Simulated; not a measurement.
# C5H3ClO3: results and run times by method

C5H3ClO3 (SMILES C=Cc1oc(=O)oc1Cl) has 12 atoms, and is taken here as neutral and with spin multiplicity 1. A run at the r²SCAN-D4/def2-SVP level (145 basis functions) needed 2.1 s, on 4 threads of an Arm Neoverse V1. Every run below took under ten seconds.

Neighbour distances: C–Cl 1.69 Å, C–O 1.18 to 1.38 Å, C–C 1.33 to 1.44 Å, C–H 1.07 to 1.08 Å. Single points, run with an electronic-structure code. Each one ran with 4 threads of an Arm Neoverse V1.

| Method | Basis | Energy (hartree) | Wall time | Notes |
| --- | --- | --- | --- | --- |
| r²SCAN-D4 | def2-SVP (145 functions) | −877.47733 | 2.1 s | no search from other starts |
| HF | STO-3G (52 functions) | −864.81673 | 0.24 s |  |

No ratio is drawn from the two times, since the runs differ in settings.

The r²SCAN-D4/def2-SVP run was launched with `dft run input.yaml --threads 4 --pin off --max-ram 7830MiB --events-out events.jsonl --progress --plain --runs-dir runs`.

Times are wall-clock times, each measured once on a shared host, where other jobs can slow it. The times of the program are those of a development build of December 2026. Unless noted, its times include a search for a lower state from other starts. Results belong to these settings; their convergence is not shown here.
